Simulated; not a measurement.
# V3Se4F at 2 levels of theory: results, times and hardware

The system is a crystal of composition V3Se4F. A run at the r²SCAN level (8 atoms, 12×12×4 k mesh) took 7.6 min, on 1 thread of an Arm Neoverse V1.

Cell: 8 atoms, space group P-3m1, edges of 4.022, 4.022 and 10.669 Å, angles of 90°, 90° and 120°, 18.68 Å³ per atom. Single points with forces, stress and populations, computed with an electronic-structure code. Settings: spin-polarised. Each one ran with 1 thread of an Arm Neoverse V1.
- PBE (plane waves to 420 eV with PAW; 6×6×2 mesh): 34 s; no gap, pressure 0.1 GPa, largest force 0.037 eV/Å, net moment 6.02 μB
- r²SCAN (plane waves to 500 eV with PAW; 12×12×4 mesh): 7.6 min; no gap, pressure −0.2 GPa, largest force 0.224 eV/Å, net moment 6.01 μB

No cost ratio is given, since the runs differ in settings.

The r²SCAN run was launched with `dft run input.yaml --threads 1 --pin off --max-ram 2560MiB --backend cpu --events-out ev --progress --plain --runs-dir out`.

Each time is the wall time of a single run on a host shared with other jobs, which makes it rough. The program was a development build of December 2026, and later builds may differ in speed. With spin, its times can include a search for a lower state. Some runs may not have reached the lowest state. Results belong to these settings; their convergence is not shown here.
